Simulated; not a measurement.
# What PBE and MP2 cost for CH9N4V

CH9N4V has 15 atoms, and is taken here with a charge of +1 and with spin multiplicity 2. A run at the MP2/def2-QZVPP level (648 basis functions) needed 1.8 min, on one NVIDIA H100 GPU and 4 threads of an AMD EPYC 7R13 (Zen 3).

Neighbour distances: V–N 1.61 to 1.85 Å, C–N 1.41 Å, N–H 1.01 Å, C–H 1.10 Å. Single points, computed with an electronic-structure code. Settings: unrestricted. Each run used one NVIDIA H100 GPU and 4 threads of an AMD EPYC 7R13 (Zen 3).

| Method | Basis | Energy (hartree) | Correlation energy (hartree) | Wall time | Notes |
| --- | --- | --- | --- | --- | --- |
| PBE-D4 | def2-TZVPP (345 functions) | −1205.94556 | – | 10 s |  |
| r²SCAN-D4 | def2-TZVPP (345 functions) | −1206.29035 | – | 13 s |  |
| B3LYP-D4 | def2-TZVPP (345 functions) | −1206.47629 | – | 13 s |  |
| PBE0-D4 | def2-TZVPP (345 functions) | −1205.91358 | – | 9.5 s |  |
| ωB97M-V | def2-TZVPP (345 functions) | −1206.21777 | – | 35 s |  |
| B2PLYP | def2-TZVPP (345 functions) | −1206.05622 | – | 57 s | 10 frozen orbitals |
| MP2 | def2-QZVPP (648 functions) | −1205.19407 | −1.55625 | 1.8 min | 10 frozen orbitals |

No ratio to PBE-D4/def2-TZVPP is drawn for the higher levels, because of different settings or searches for a lower state. ⟨S²⟩ of the unrestricted determinant reaches 2.31, against 0.75 for a pure spin state.

The MP2/def2-QZVPP run was launched with `dft run in.yaml --threads 4 --pin off --events-out ev --progress --plain --max-ram 41984MiB --backend cuda --devices 0, --max-vram 37GiB`.

Times are wall-clock times, each measured once on a host shared with other jobs, which makes it rough. Other jobs may have used the GPU too. The program was a development build of December 2026, and later builds may differ in speed. Unless noted, its times include a search for a lower state from other starts. The results hold for the settings shown, and need not be converged.
